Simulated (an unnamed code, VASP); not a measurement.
# What PBE and HSE06 cost for NiAl16O24

The system is a supercell of composition NiAl16O24. A run at the HSE06 level (41 atoms, 1×1×1 shifted k mesh) needed 28 s in the unnamed code, on 8 threads of an Arm Neoverse V1.

Cell: 41 atoms, edges of 5.181, 10.361 and 10.361 Å, angles of 55.3°, 8.54 Å³ per atom. Single points with forces, computed with the unnamed code. Settings: no spin polarisation. Each one ran with 8 threads of an Arm Neoverse V1.

| Method | Basis | k mesh | Gap (eV) | Largest force (eV/Å) | Wall time |
| --- | --- | --- | --- | --- | --- |
| LDA | PAW (an earlier set), 420 eV | 1×1×1 shifted | 2.53 | 0.463 | 2.4 s |
| PBE | PAW (an earlier set), 420 eV | 2×2×2 shifted | 2.49 | 0.049 | 6.3 s |
| r²SCAN | PAW (an earlier set), 500 eV | 1×1×1 shifted | 2.92 | 0.245 | 4.9 s |
| HSE06 | PAW (an earlier set), 420 eV | 1×1×1 shifted | 4.27 | 0.264 | 28 s |

On like hardware and at like settings, HSE06 took about 12 times as long as LDA. No ratio to LDA is drawn for r²SCAN, since the runs differ in settings. From LDA to HSE06 the gap goes from 2.53 to 4.27 eV.

The cell is the same as above. Single points with forces and stress, run with VASP 6.6.1. Settings: no spin polarisation.

| Method | Basis | k mesh | Gap (eV) | Pressure (GPa) | Largest force (eV/Å) | Notes |
| --- | --- | --- | --- | --- | --- | --- |
| PBE | PAW (Al, Ni, O), 520 eV | 2×2×2 shifted | 2.48 | 8.9 | 0.087 |  |
| r²SCAN | PAW (Al, Ni, O), 580 eV | 1×1×1 shifted | 2.92 | 0.8 | 0.174 |  |
| HSE06 | PAW (Al, Ni, O), 520 eV | 1×1×1 shifted | 4.21 | 0.2 | 0.219 | PRECFOCK = Fast |

The HSE06 (unnamed code) run was launched with `dft run input.yaml --threads 8 --pin off --max-ram 19783MiB --backend cpu --events-out ev --progress --plain --runs-dir out`.

Times are wall-clock times, each measured once on a host shared with other jobs, which makes it rough. The unnamed code was a development build of December 2026, and later builds may differ in speed. Gaps lie between the cell's highest filled and lowest empty level on the k mesh. The 1×1×1 and 2×2×2 meshes are coarse, and a denser one would cost more. Results belong to these settings; their convergence is not shown here.
